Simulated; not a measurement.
# How long does r²SCAN take for Ba5Sr3Ti8O24?

The system is a periodic cell of composition Ba5Sr3Ti8O24. A run at the r²SCAN level (40 atoms, 1×1×1 shifted k mesh) finished in 42 s, on 2 threads of an AMD EPYC 7R13 (Zen 3). Every run below took under a minute.

Starting cell: 40 atoms, space group P1, edges of 7.881 Å, angles of 90°, 12.24 Å³ per atom. Relaxation of the atoms and part of the cell, computed with an electronic-structure code. Further output: populations. Settings: plane waves to 420 eV with PAW; a 1×1×1 shifted k mesh; no spin polarisation; symmetry off. PBEsol took 39 s on one NVIDIA H100 GPU and 2 threads of an AMD EPYC 7R13 (Zen 3). Result: relaxed volume 12.35 Å³/atom, gap 2.88 eV.

Another cell: 40 atoms, space group Cm, edges of 7.905 Å, angles of 90°, 12.35 Å³ per atom. Single point with forces, populations and analysis of states, run with an electronic-structure code. Settings: plane waves to 500 eV with PAW; a 1×1×1 shifted k mesh; no spin polarisation; symmetry off. r²SCAN took 42 s on 2 threads of an AMD EPYC 7R13 (Zen 3). Result: gap 3.28 eV, largest force 0.069 eV/Å.

The r²SCAN run was launched with `dft run in.yaml --threads 2 --pin off --max-ram 30400MiB --runs-dir r --events-out ev --progress --plain`.

Times are wall-clock times, each measured once on a shared host, where other jobs can slow it. Other jobs may have used the GPU too. The times of the program are those of a development build of December 2026. Gaps are read on the k mesh, which can miss the band edges. The 1×1×1 mesh is coarse, and a denser one would cost more. Results belong to these settings; their convergence is not shown here.
